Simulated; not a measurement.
# The cost of calculations on C2H2F2O

C2H2F2O has 7 atoms, and is taken here with a charge of +1 and with spin multiplicity 2. A run at the r²SCAN-D4/def2-SVP level (80 basis functions) needed 2.1 s, on 1 thread of an Intel Xeon Platinum 8488C (Sapphire Rapids). Every run below took under ten seconds.

Neighbour distances include: C–F 1.25 Å, C–O 1.22 Å, C–C 1.24 Å, F–H 0.94 Å. No bond of normal length joins C2HFO and HF, which come within 1.59 Å. Single points, run with an electronic-structure code. Settings: unrestricted. Hardware for each run: 1 thread of an Intel Xeon Platinum 8488C (Sapphire Rapids).

| Method | Basis | Energy (hartree) | Wall time | Notes |
| --- | --- | --- | --- | --- |
| r²SCAN-D4 | def2-SVP (80 functions) | −351.41994 | 2.1 s | no search from other starts |
| HF | STO-3G (27 functions) | −345.47221 | 0.44 s |  |

No cost ratio is given, since the runs differ in settings.

The r²SCAN-D4/def2-SVP run was launched with `dft run input.yaml --threads 1 --pin off --max-ram 2610MiB --events-out events.jsonl --progress --plain --runs-dir runs`.

Each time is the wall time of a single run on a host shared with other jobs, which makes it rough. The program was a development build of December 2026, and later builds may differ in speed. Unless noted, its times include a search for a lower state from other starts. Results belong to these settings; their convergence is not shown here.
